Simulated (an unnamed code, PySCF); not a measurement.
What B3LYP cost for C2H4F2

C2H4F2 (SMILES FCCF) has 8 atoms, and is taken here as neutral and with spin multiplicity 3, which need not be its ground state. A run at the B3LYP-D4/def2-TZVP level (148 basis functions) needed 2.7 min in PySCF, on 2 threads of an Intel Xeon Platinum 8259CL (Cascade Lake).

Neighbour distances: C–F 1.39 Å, C–C 1.50 Å, C–H 1.09 Å. Single point, computed with PySCF 2.14.0. Settings: def2-TZVP (148 functions); unrestricted; density fitting. B3LYP-D4 took 2.7 min on 2 threads of an Intel Xeon Platinum 8259CL (Cascade Lake). Result: energy −278.09153 hartree, dipole 1.30 D.

Another geometry was used too. Neighbour distances: C–F 1.37 Å, C–C 1.53 Å, C–H 1.09 Å. Single point, computed with the unnamed code. Settings: def2-SVP (76 functions); unrestricted; no search from other starts; r²SCAN-D4. Result: energy −277.62104 hartree.

The B3LYP-D4/def2-TZVP run was launched with:
    python input.py

Times are wall-clock times, each measured once on a host shared with other jobs, which makes it rough. The unnamed code was a development build of December 2026. Results belong to these settings; their convergence is not shown here.
